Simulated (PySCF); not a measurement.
# C2H6Ra: results and run times by method

C2H6Ra has 9 atoms, and is taken here as neutral and with spin multiplicity 1. A run at the TPSSh level (98 basis functions) took 7.0 s in PySCF, on 2 threads of an Arm Neoverse V1, building on an earlier run.

Neighbour distances: Ra–C 2.75 Å, C–H 1.12 Å. Single points with forces, run with PySCF 2.14.0. Settings: Ra CRENBL with ECP78, C def2-SVP, H def2-SVP (98 functions); density fitting; started from an earlier run. Hardware for each run: 2 threads of an Arm Neoverse V1.
- BP86: 4.4 s; energy −103.83759 hartree, HOMO–LUMO gap 1.79 eV, dipole 5.89 D
- r²SCAN: 6.9 s; energy −103.73881 hartree, HOMO–LUMO gap 2.18 eV, dipole 6.77 D
- HF: 1.8 s; energy −102.83769 hartree, HOMO–LUMO gap 7.05 eV, dipole 8.84 D
- TPSSh: 7.0 s; energy −103.80158 hartree, HOMO–LUMO gap 2.41 eV, dipole 6.81 D

No ratio to BP86 is drawn for r²SCAN or TPSSh, because of a start from an earlier run.

The TPSSh run was launched with `OMP_NUM_THREADS=2 python run.py`.

Times are wall-clock times, each measured once on a host shared with other jobs, which makes it rough. Results belong to these settings; their convergence is not shown here.
